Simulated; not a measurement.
# What HF and r²SCAN cost for GaAlBH3

GaAlBH3 (SMILES [BH2-]1[AlH][Ga+]1) has 6 atoms, and is taken here as neutral and with spin multiplicity 1. A run at the r²SCAN-D4/def2-SVP level (79 basis functions) took 2.2 s, on 2 threads of an Intel Xeon at 2.5 GHz (Skylake/Cascade Lake). Every run below took under ten seconds.

Neighbour distances include: Ga–Al 2.70 Å, Ga–B 2.39 Å, Al–B 2.05 Å, Al–H 1.68 Å. Single points, computed with an electronic-structure code. Each run used 2 threads of an Intel Xeon at 2.5 GHz (Skylake/Cascade Lake).

| Method | Basis | Energy (hartree) | Wall time | Notes |
| --- | --- | --- | --- | --- |
| r²SCAN-D4 | def2-SVP (79 functions) | −2193.43752 | 2.2 s | no search from other starts |
| HF | STO-3G (35 functions) | −2165.80007 | 2.6 s |  |

No ratio is drawn from the two times, since the runs differ in settings.

The r²SCAN-D4/def2-SVP run was launched with `dft run input.yaml --threads 2 --pin off --max-ram 4350MiB --events-out events.jsonl --progress --plain --runs-dir runs`.

Each time is the wall time of a single run on a host shared with other jobs, which makes it rough. The times of the program are those of a development build of December 2026. Unless noted, its times include a search for a lower state from other starts. The results hold for the settings shown, and need not be converged.
